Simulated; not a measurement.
# The cost of calculations on C6H5N3O2W

C6H5N3O2W has 17 atoms, and is taken here with a charge of −1 and with spin multiplicity 2. A run at the PBE0-D4/def2-TZVP level (411 basis functions) took 3.9 s, on one NVIDIA H100 GPU and 2 threads of an AMD EPYC 7R13 (Zen 3). Every run below took under ten seconds.

Neighbour distances include: W–N 1.84 Å, W–C 2.09 to 2.43 Å, N–O 1.17 Å, C–N 1.17 Å. Single points, run with an electronic-structure code. Settings: def2-TZVP (411 functions); unrestricted; no search from other starts; density fitting; core potential. Each run used one NVIDIA H100 GPU and 2 threads of an AMD EPYC 7R13 (Zen 3).

| Method | Energy (hartree) | Wall time | Notes |
| --- | --- | --- | --- |
| LDA | −609.19176 | 2.7 s | started from an earlier run |
| PBE-D4 | −613.19910 | 2.9 s | started from an earlier run |
| r²SCAN-D4 | −613.50086 | 4.0 s | started from an earlier run |
| LC-ωPBE | −613.33782 | 3.7 s | started from an earlier run |
| PBE0-D4 | −613.11742 | 3.9 s |  |
| r²SCANh-D4 | −613.43176 | 4.8 s | started from an earlier run |

No ratio to PBE-D4 is drawn for the higher levels, because of different settings or a start from an earlier run. The highest filled level lies above zero in at least one run, where the extra charge is then held only by the finite basis. ⟨S²⟩ of the unrestricted determinant reaches 1.07, against 0.75 for a pure spin state.

The PBE0-D4 run was launched with `dft run in.yaml --threads 2 --pin off --events-out ev --progress --plain --max-ram 22528MiB --backend cuda --devices 0, --max-vram 18GiB`.

Times are wall-clock times, each measured once on a shared host, where other jobs can slow it. Other jobs may have used the GPU too. The times of the program are those of a development build of December 2026. Results belong to these settings; their convergence is not shown here.
